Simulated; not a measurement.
# The cost of calculations on C2H5FIn

C2H5FIn (SMILES [CH2][CH2].[F][In].[H]) has 9 atoms, and is taken here as neutral and with spin multiplicity 2. A run at the r²SCAN-D4/def2-SVP level (93 basis functions) finished in 3.3 s, on 2 threads of an Arm Neoverse V2. Every run below took under ten seconds.

Neighbour distances: In–F 2.09 Å, C–C 1.32 Å, C–H 1.08 Å. No bond of normal length joins C2H4, InF and H, which come within 2.19 Å. Single points, run with an electronic-structure code. Settings: unrestricted. Hardware for each run: 2 threads of an Arm Neoverse V2.

| Method | Basis | Energy (hartree) | Wall time | Notes |
| --- | --- | --- | --- | --- |
| r²SCAN-D4 | def2-SVP (93 functions) | −368.97024 | 3.3 s | no search from other starts; core potential |
| HF | STO-3G (47 functions) | −5858.44464 | 0.86 s |  |

No ratio is drawn from the two times, since the runs differ in settings. ⟨S²⟩ of the unrestricted determinant reaches 1.11, against 0.75 for a pure spin state.

The r²SCAN-D4/def2-SVP run was launched with `dft run input.yaml --threads 2 --pin off --max-ram 4350MiB --events-out events.jsonl --progress --plain --runs-dir runs`.

Times are wall-clock times, each measured once on a host shared with other jobs, which makes it rough. The times of the program are those of a development build of December 2026. Unless noted, its times include a search for a lower state from other starts. Results belong to these settings; their convergence is not shown here.
